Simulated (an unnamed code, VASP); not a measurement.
# LaRh15O24 at 2 levels of theory: results, times and hardware

The system is a supercell of composition LaRh15O24. A run at the r²SCAN level (40 atoms, 3×3×3 k mesh) needed 7.3 min in VASP, on one NVIDIA H100 GPU and 4 MPI ranks on an AMD EPYC 7R13 (Zen 3).

Cell: 40 atoms, edges of 7.530 Å, angles of 86.2°, 10.60 Å³ per atom. Single point with forces, stress and field gradients, run with VASP 6.6.1. Settings: plane waves to 580 eV with PAW (La, O, Rh_pv); a 3×3×3 k mesh; no spin polarisation. r²SCAN took 7.3 min on one NVIDIA H100 GPU and 4 MPI ranks on an AMD EPYC 7R13 (Zen 3). Result: gap 0.87 eV, pressure 7.4 GPa, largest force 0.181 eV/Å.

The time of r²SCAN includes a first step with PBE, which took 3.3 min. A busy host probably lengthened the run of r²SCAN.

Starting cell: 40 atoms, edges of 7.530 Å, angles of 86.2°, 10.60 Å³ per atom. Its atoms' positions may differ from those above. Relaxation of the atoms, run with the unnamed code. Further output: populations, fields on a grid and field gradients. Settings: plane waves to 420 eV with PAW; a 3×3×3 k mesh; no spin polarisation. PBE result: gap 0.58 eV.

Each step of the r²SCAN run was launched with `mpirun -np 4 vasp_std > vasp.out`.

Times are wall-clock times, each measured once on a host shared with other jobs, which makes it rough. Other jobs may have used the GPU too. The unnamed code was a development build of December 2026. Gaps lie between the cell's highest filled and lowest empty level on the k mesh. The results hold for the settings shown, and need not be converged.
